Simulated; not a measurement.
# What PBE and HSE06 cost for LaGa15N15

The system is a supercell of composition LaGa15N15 with a charge of +3 per cell. A run at the HSE06 level (31 atoms, 1×1×1 shifted k mesh) took 12 s, on one NVIDIA H100 GPU and 2 threads of an AMD EPYC 7R13 (Zen 3). Every run below took under a minute.

Cell: 31 atoms, edges of 6.437, 6.437 and 10.487 Å, angles of 90°, 90° and 120°, 12.14 Å³ per atom. Single points with forces, run with an electronic-structure code. Settings: no spin polarisation. Each run used one NVIDIA H100 GPU and 2 threads of an AMD EPYC 7R13 (Zen 3).

| Method | Basis | k mesh | Gap (eV) | Largest force (eV/Å) | Wall time |
| --- | --- | --- | --- | --- | --- |
| LDA | PAW (an earlier set), 420 eV | 1×1×1 shifted | 2.20 | 0.239 | 1.9 s |
| PBE | PAW (an earlier set), 420 eV | 2×2×2 shifted | 1.64 | 0.396 | 4.2 s |
| r²SCAN | PAW (an earlier set), 500 eV | 1×1×1 shifted | 2.54 | 0.259 | 1.9 s |
| HSE06 | PAW (an earlier set), 420 eV | 1×1×1 shifted | 3.33 | 0.284 | 12 s |

No ratio to PBE is drawn for r²SCAN or HSE06, since the runs differ in settings. The gap is 1.13 eV wider with HSE06 than with LDA. At one k point in this cell, the results of HSE06 may be off.

Each time is the wall time of a single run on a shared host, where other jobs can slow it. Other jobs may have used the GPU too. The times of the program are those of a development build of December 2026. Gaps lie between the cell's highest filled and lowest empty level on the k mesh. The 1×1×1 mesh is coarse, and a denser one would cost more. The results hold for the settings shown, and need not be converged.
